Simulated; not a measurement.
# C4H9BO2 at 2 levels of theory: results, times and hardware

C4H9BO2 (SMILES BC1OCC1OC) has 16 atoms, and is taken here as neutral and with spin multiplicity 1. A run at the r²SCAN-D4/def2-SVP level (143 basis functions) took 2.8 s, on 2 threads of an Arm Neoverse V2. Every run below took under ten seconds.

Neighbour distances include: C–O 1.39 to 1.45 Å, C–C 1.53 to 1.57 Å, B–C 1.57 Å, C–H 1.09 to 1.10 Å. Single points, computed with an electronic-structure code. Each run used 2 threads of an Arm Neoverse V2.
- r²SCAN-D4 (def2-SVP, 143 functions; no search from other starts): 2.8 s; energy −332.60131 hartree, HOMO–LUMO gap 3.38 eV
- HF (STO-3G, 44 functions): 0.26 s; energy −326.88328 hartree

No cost ratio is given, since the runs differ in settings.

The r²SCAN-D4/def2-SVP run was launched with `dft run input.yaml --threads 2 --pin off --max-ram 5220MiB --events-out events.jsonl --progress --plain --runs-dir runs`.

Each time is the wall time of a single run on a shared host, where other jobs can slow it. The program was a development build of December 2026, and later builds may differ in speed. Unless noted, its times include a search for a lower state from other starts. The results hold for the settings shown, and need not be converged.
